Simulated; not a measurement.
# How long does CCSD(T) take for SnClF3?

SnClF3 has 5 atoms, and is taken here as neutral and with spin multiplicity 3, which need not be its ground state. A run at the CCSD(T)/def2-SVP level (86 basis functions) took 26 s, on 2 threads of an Arm Neoverse V2. Every run below took under a minute.

Neighbour distances: Sn–Cl 2.32 Å, Sn–F 1.93 Å. Single points, run with an electronic-structure code. Settings: def2-TZVP (180 functions); unrestricted; no search from other starts; core potential. Each run used 2 threads of an AMD EPYC 7R13 (Zen 3).

| Method | Energy (hartree) | Wall time | Notes |
| --- | --- | --- | --- |
| PBE-D4 | −973.68875 | 15 s | started from an earlier run |
| r²SCAN-D4 | −974.07078 | 38 s | started from an earlier run |
| PBE0-D4 | −973.69936 | 48 s |  |

No ratio to PBE-D4 is drawn for r²SCAN-D4 or PBE0-D4, because of different settings or a start from an earlier run.

Another geometry was used too. Neighbour distances: Sn–Cl 2.75 Å, Sn–F 1.93 to 2.02 Å. Single points, run with an electronic-structure code. Settings: unrestricted; core potential. Hardware for each run: 2 threads of an Arm Neoverse V2.

| Method | Basis | Energy (hartree) | Correlation energy (hartree) | Wall time | Notes |
| --- | --- | --- | --- | --- | --- |
| MP2 | def2-TZVPP (185 functions) | −972.55450 | −1.22535 | 14 s | 12 frozen orbitals |
| CCSD(T) | def2-SVP (86 functions) | −971.58326 | −0.81232 | 26 s | 12 frozen orbitals |

No cost ratio is given, since the runs differ in settings.

The CCSD(T)/def2-SVP run was launched with `dft run input.yaml --threads 2 --pin off --max-ram 5220MiB --events-out events.jsonl --progress --plain --runs-dir runs`.

Times are wall-clock times, each measured once on a host shared with other jobs, which makes it rough. The times of the program are those of a development build of December 2026. Unless noted, its times include a search for a lower state from other starts. Results belong to these settings; their convergence is not shown here.
